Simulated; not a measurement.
# C3H4FNO: results and run times by method

C3H4FNO (SMILES C=C(O)C(=N)F) has 10 atoms, and is taken here as neutral and with spin multiplicity 1. A run at the CCSD(T)/def2-TZVPP level (242 basis functions) needed 1.8 min, on 4 threads of an Intel Xeon Platinum 8259CL (Cascade Lake).

Neighbour distances include: C–F 1.34 Å, C–O 1.35 Å, C–N 1.25 Å, C–C 1.33 to 1.48 Å. Single points, computed with an electronic-structure code. Each one ran with 4 threads of an Intel Xeon Platinum 8259CL (Cascade Lake).

| Method | Basis | Energy (hartree) | Correlation energy (hartree) | HOMO–LUMO gap (eV) | Dipole (D) | Wall time | Notes |
| --- | --- | --- | --- | --- | --- | --- | --- |
| BLYP-D4 | def2-TZVPP (242 functions) | −346.59617 | – | 3.72 | – | 1.9 s |  |
| revPBE-D4 | def2-TZVPP (242 functions) | −346.57625 | – | 3.76 | – | 1.9 s |  |
| B97M-V | def2-TZVPP (242 functions) | −346.59213 | – | 4.20 | – | 6.0 s |  |
| r²SCAN-D4 | def2-TZVPP (242 functions) | −346.48307 | – | 4.09 | 1.70 | 3.6 s | also forces |
| HSE06-D4 | def2-TZVPP (242 functions) | −346.26683 | – | 5.08 | – | 2.7 s |  |
| PBE0-D4 | def2-TZVPP (242 functions) | −346.28355 | – | 5.87 | – | 2.4 s |  |
| r²SCANh-D4 | def2-TZVPP (242 functions) | −346.46202 | – | 4.89 | – | 3.6 s |  |
| B2PLYP | def2-TZVPP (242 functions) | −346.41038 | – | – | – | 5.5 s | 6 frozen orbitals |
| MP2 | def2-QZVPP (462 functions) | −346.05025 | −1.24507 | – | – | 22 s | 6 frozen orbitals |
| RPA@PBE | def2-TZVPP (242 functions) | −346.51273 | −1.79151 | – | – | 4.5 s | 6 frozen orbitals |
| CCSD(T) | def2-TZVPP (242 functions) | −346.01724 | −1.22710 | – | – | 1.8 min | 6 frozen orbitals |

On like hardware and at like settings, B2PLYP/def2-TZVPP took about 3.0 times as long as BLYP-D4/def2-TZVPP, RPA@PBE/def2-TZVPP about 2.4 times and CCSD(T)/def2-TZVPP about 59 times. No ratio to BLYP-D4/def2-TZVPP is drawn for r²SCAN-D4/def2-TZVPP or MP2/def2-QZVPP, since the runs differ in settings.

The CCSD(T)/def2-TZVPP run was launched with `dft run in.yaml --threads 4 --pin off --events-out ev --progress --plain --max-ram 10444MiB`.

Times are wall-clock times, each measured once on a host shared with other jobs, which makes it rough. The program was a development build of December 2026, and later builds may differ in speed. Unless noted, its times include a search for a lower state from other starts. Results belong to these settings; their convergence is not shown here.
